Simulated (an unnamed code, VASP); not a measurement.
# What r²SCAN cost for MgPt2Se3

The system is a crystal of composition MgPt2Se3. A relaxation of cell and atoms at the r²SCAN+rVV10 level (6 atoms, 6×6×8 k mesh) needed 2.1 min in the unnamed code, on 2 threads of an AMD EPYC 7R13 (Zen 3).

Starting cell: 6 atoms, space group Cmmm, edges of 7.947, 7.947 and 2.910 Å, angles of 90°, 90° and 142.8°, 18.51 Å³ per atom. Relaxation of cell and atoms, computed with the unnamed code. Further output: fields on a grid. Settings: plane waves to 500 eV with PAW; a 6×6×8 k mesh; no spin polarisation. r²SCAN+rVV10 took 2.1 min on 2 threads of an AMD EPYC 7R13 (Zen 3). Result: relaxed volume 18.46 Å³/atom, no gap.

The cell is the same as at the start above. Single point with forces and stress, run with VASP 6.6.1. Settings: plane waves to 600 eV with PAW (Mg, Pt, Se); a 6×6×6 k mesh; no spin polarisation; PBEsol. Result: no gap, pressure 0.1 GPa, largest force 0.013 eV/Å.

The r²SCAN+rVV10 run was launched with `dft run input.yaml --threads 2 --pin off --max-ram 20275MiB --backend cpu --events-out ev --progress --plain --runs-dir out`.

Each time is the wall time of a single run on a host shared with other jobs, which makes it rough. The times of the unnamed code are those of a development build of December 2026. The results hold for the settings shown, and need not be converged.
